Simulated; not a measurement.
# CH5InSi at 2 levels of theory: results, times and hardware

CH5InSi has 8 atoms, and is taken here with a charge of +1 and with spin multiplicity 2. A run at the r²SCANh/def2-SVPD level (116 basis functions) finished in 14 s, on 2 threads of an Intel Xeon Platinum 8375C (Ice Lake). Every run below took under a minute.

Neighbour distances include: In–Si 2.68 Å, Si–C 1.74 Å, In–H 1.77 Å, Si–H 1.48 Å. Single point with forces, computed with an electronic-structure code. Settings: def2-SVPD (116 functions); unrestricted; core potential. r²SCANh took 14 s on 2 threads of an Intel Xeon Platinum 8375C (Ice Lake). Result: energy −520.28140 hartree.

Another geometry was used too. Neighbour distances include: In–Si 2.69 Å, Si–C 1.74 Å, In–H 1.88 Å, Si–H 1.51 to 1.53 Å. The geometry need not be a minimum. Single point with forces, computed with an electronic-structure code. Settings: def2-SVP (83 functions); unrestricted; density fitting; core potential. BLYP took 3.3 s on 2 threads of an Intel Xeon Platinum 8375C (Ice Lake). Result: energy −520.19694 hartree.

The r²SCANh/def2-SVPD run was launched with `dft run in.yaml --threads 2 --pin off --events-out ev --progress --plain --max-ram 4352MiB`.

Each time is the wall time of a single run on a shared host, where other jobs can slow it. The times of the program are those of a development build of December 2026. Unless noted, its times include a search for a lower state from other starts. Results belong to these settings; their convergence is not shown here.
